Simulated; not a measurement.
How long does CCSD(T) take for C2H4Ga?

C2H4Ga has 7 atoms, and is taken here as neutral and with spin multiplicity 2. A run at the CCSD(T)/def2-SVP level (80 basis functions) finished in 10 s, on 1 thread of an Intel Xeon 6975P-C (Granite Rapids).

Neighbour distances: Ga–C 1.98 Å, C–C 1.34 Å, Ga–H 1.60 Å, C–H 1.10 Å. Single points, run with an electronic-structure code. Settings: def2-SVP (80 functions); unrestricted. Each run used 1 thread of an Arm Neoverse V1.

Method  Energy (hartree)  Correlation energy (hartree)  Wall time  Notes
PBE     −2002.68003       –                             3.9 s
r²SCAN  −2003.02498       –                             8.4 s
HF      −2000.94035       –                             4.2 s
B3LYP   −2003.13802       –                             4.5 s
MP2     −2001.39900       −0.45865                      3.9 s      11 frozen orbitals

No ratio to PBE is drawn for r²SCAN, B3LYP or MP2, because of searches for a lower state.

Another geometry was used too. Neighbour distances: Ga–C 1.97 Å, C–C 1.34 Å, Ga–H 1.60 Å, C–H 1.10 Å. Single point, run with an electronic-structure code. Settings: def2-SVP (80 functions); unrestricted. CCSD(T) (11 frozen orbitals) took 10 s on 1 thread of an Intel Xeon 6975P-C (Granite Rapids). Result: energy −2001.44160 hartree, correlation energy −0.50095 hartree.

The CCSD(T) run was launched with:
    dft run input.yaml --threads 1 --pin off --max-ram 2610MiB --events-out events.jsonl --progress --plain --runs-dir runs

Each time is the wall time of a single run on a host shared with other jobs, which makes it rough. The times of the program are those of a development build of December 2026. Unless noted, its times include a search for a lower state from other starts. The results hold for the settings shown, and need not be converged.
